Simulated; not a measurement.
# How long does CCSD(T) take for C2H8NO2Sc?

C2H8NO2Sc (SMILES C[N](C)[Sc]([OH])[OH]) has 14 atoms, and is taken here as neutral and with spin multiplicity 3, which need not be its ground state. A run at the CCSD(T)/def2-SVP level (141 basis functions) finished in 6.2 min, on 2 threads of an Arm Neoverse V2. Every run below took under ten minutes.

Neighbour distances include: Sc–O 1.88 Å, Sc–N 2.27 Å, C–N 1.43 Å, O–H 0.96 Å. Single points, run with an electronic-structure code. Settings: unrestricted. Each one ran with 2 threads of an Arm Neoverse V2.

| Method | Basis | Energy (hartree) | Correlation energy (hartree) | Wall time | Notes |
| --- | --- | --- | --- | --- | --- |
| MP2 | def2-TZVPP (331 functions) | −1045.85464 | −1.30762 | 65 s | 10 frozen orbitals |
| CCSD(T) | def2-SVP (141 functions) | −1045.21460 | −1.11076 | 6.2 min | 10 frozen orbitals |

No ratio is drawn from the two times, since the runs differ in settings.

Another geometry was used too. Neighbour distances include: Sc–O 1.88 Å, Sc–N 2.11 Å, C–N 1.43 Å, O–H 0.96 Å. Single point, computed with an electronic-structure code. Settings: def2-SVP (141 functions); unrestricted; no search from other starts. r²SCAN-D4 took 11 s on 2 threads of an Arm Neoverse V2. Result: energy −1046.48067 hartree.

The CCSD(T)/def2-SVP run was launched with `dft run input.yaml --threads 2 --pin off --max-ram 6090MiB --events-out events.jsonl --progress --plain --runs-dir runs`.

Each time is the wall time of a single run on a host shared with other jobs, which makes it rough. The program was a development build of December 2026, and later builds may differ in speed. Unless noted, its times include a search for a lower state from other starts. Results belong to these settings; their convergence is not shown here.
